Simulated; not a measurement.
# How long does HSE06 take for CuGa27As27?

The system is a supercell of composition CuGa27As27. A run at the HSE06 level (55 atoms, 1×1×1 shifted k mesh) took 90 s, on one NVIDIA H100 GPU and 2 threads of an AMD EPYC 7R13 (Zen 3). Every run below took under five minutes.

Cell: 55 atoms, edges of 12.017 Å, angles of 60°, 22.31 Å³ per atom. Single points with forces, run with an electronic-structure code. Settings: spin-polarised; total moment held. Each run used one NVIDIA H100 GPU and 2 threads of an AMD EPYC 7R13 (Zen 3).
- PBE (plane waves to 420 eV with PAW (an earlier set); 2×2×2 shifted mesh): 12 s; no gap, largest force 0.210 eV/Å, net moment 1.00 μB
- r²SCAN (plane waves to 500 eV with PAW (an earlier set); 1×1×1 shifted mesh): 4.6 s; gap 0.23 eV, largest force 0.131 eV/Å, net moment 1.00 μB
- HSE06 (plane waves to 420 eV with PAW (an earlier set); 1×1×1 shifted mesh): 90 s; largest force 0.048 eV/Å

No ratio to PBE is drawn for r²SCAN or HSE06, since the runs differ in settings. At one k point in this cell, the results of HSE06 may be off.

Times are wall-clock times, each measured once on a shared host, where other jobs can slow it. Other jobs may have used the GPU too. The program was a development build of December 2026, and later builds may differ in speed. With spin, its times can include a search for a lower state. Gaps lie between the cell's highest filled and lowest empty level on the k mesh. Results belong to these settings; their convergence is not shown here.
